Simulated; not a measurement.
# The cost of calculations on Cd3Te3

Cd3Te3 has 6 atoms, and is taken here with a charge of −1 and with spin multiplicity 2. A run at the PBE0-D4/def2-TZVPD level (297 basis functions) took 12 s, on one NVIDIA H100 GPU and 2 threads of an AMD EPYC 7R13 (Zen 3).

Neighbour distances: Te–Te 2.79 Å, Cd–Te 2.69 to 2.77 Å, Cd–Cd 3.08 to 3.11 Å. Single points, run with an electronic-structure code. Settings: def2-TZVPD (297 functions); unrestricted; no search from other starts; core potential. Each run used one NVIDIA H100 GPU and 2 threads of an AMD EPYC 7R13 (Zen 3).
- PBE-D4 (started from an earlier run): 11 s; energy −1307.65771 hartree
- PBE0-D4: 12 s; energy −1307.66885 hartree
- r²SCAN0-D4 (started from an earlier run): 18 s; energy −1307.93583 hartree

No ratio to PBE-D4 is drawn for PBE0-D4 or r²SCAN0-D4, because of different settings or a start from an earlier run. The highest filled level lies above zero in at least one run, where the extra charge is then held only by the finite basis.

The PBE0-D4 run was launched with `dft run in.yaml --threads 2 --pin off --events-out ev --progress --plain --max-ram 32768MiB --backend cuda --devices 0, --max-vram 18GiB`.

Each time is the wall time of a single run on a host shared with other jobs, which makes it rough. Other jobs may have used the GPU too. The program was a development build of December 2026, and later builds may differ in speed. The results hold for the settings shown, and need not be converged.
